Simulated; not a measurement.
# C2H3AlF: results and run times by method

C2H3AlF has 7 atoms, and is taken here with a charge of −1 and with spin multiplicity 1. A run at the CCSD(T)/def2-TZVPPD level (213 basis functions) finished in 68 s, on 2 threads of an Arm Neoverse V2. Every run below took under five minutes.

Neighbour distances: Al–F 1.71 Å, C–C 1.34 Å, C–H 1.09 to 1.13 Å. No bond of normal length joins C2H3 and AlF, which come within 2.05 Å. Single points, run with an electronic-structure code. Settings: def2-TZVPPD (213 functions). Each one ran with 2 threads of an Arm Neoverse V2.
- PBE-D4: 2.0 s; energy −420.04920 hartree
- r²SCAN-D4: 4.4 s; energy −420.25826 hartree
- B3LYP-D4: 2.9 s; energy −420.41532 hartree
- PBE0-D4: 2.7 s; energy −420.06938 hartree, HOMO–LUMO gap 4.28 eV
- ωB97M-V: 9.5 s; energy −420.30031 hartree
- CCSD(T) (8 frozen orbitals): 68 s; energy −419.61878 hartree, correlation energy −0.73036 hartree

On like hardware and at like settings, r²SCAN-D4 took about 2.2 times as long as PBE-D4, ωB97M-V about 4.8 times and CCSD(T) about 34 times.

The CCSD(T) run was launched with `dft run in.yaml --threads 2 --pin off --events-out ev --progress --plain --max-ram 4352MiB`.

Each time is the wall time of a single run on a host shared with other jobs, which makes it rough. The times of the program are those of a development build of December 2026. Unless noted, its times include a search for a lower state from other starts. Results belong to these settings; their convergence is not shown here.
